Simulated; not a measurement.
# What PBE and HSE06 cost for W24Se47Cl

The system is a supercell of composition W24Se47Cl with a charge of +1 per cell. A run at the HSE06 level (72 atoms, 1×1×1 shifted k mesh) needed 36 s, on one NVIDIA H100 GPU and 4 threads of an AMD EPYC 7R13 (Zen 3), building on an earlier run. Every run below took under a minute.

Cell: 72 atoms, edges of 11.258, 11.258 and 12.826 Å, angles of 90°, 90° and 120°, 19.55 Å³ per atom. Single points with forces, computed with an electronic-structure code. Settings: no spin polarisation. Each one ran with one NVIDIA H100 GPU and 4 threads of an AMD EPYC 7R13 (Zen 3).
- PBE (plane waves to 420 eV with PAW (an earlier set); 2×2×2 shifted mesh; started from an earlier run; also populations and analysis of states): 16 s; gap 1.21 eV, largest force 0.056 eV/Å
- r²SCAN (plane waves to 500 eV with PAW (an earlier set); 2×2×2 shifted mesh): 9.4 s; gap 1.33 eV, largest force 0.354 eV/Å
- HSE06 (plane waves to 420 eV with PAW (an earlier set); 1×1×1 shifted mesh; started from an earlier run; also populations and analysis of states): 36 s; gap 2.24 eV, largest force 0.557 eV/Å

No ratio to PBE is drawn for r²SCAN or HSE06, since the runs differ in settings.

Each time is the wall time of a single run on a host shared with other jobs, which makes it rough. Other jobs may have used the GPU too. The program was a development build of December 2026, and later builds may differ in speed. Gaps lie between the cell's highest filled and lowest empty level on the k mesh. The results hold for the settings shown, and need not be converged.
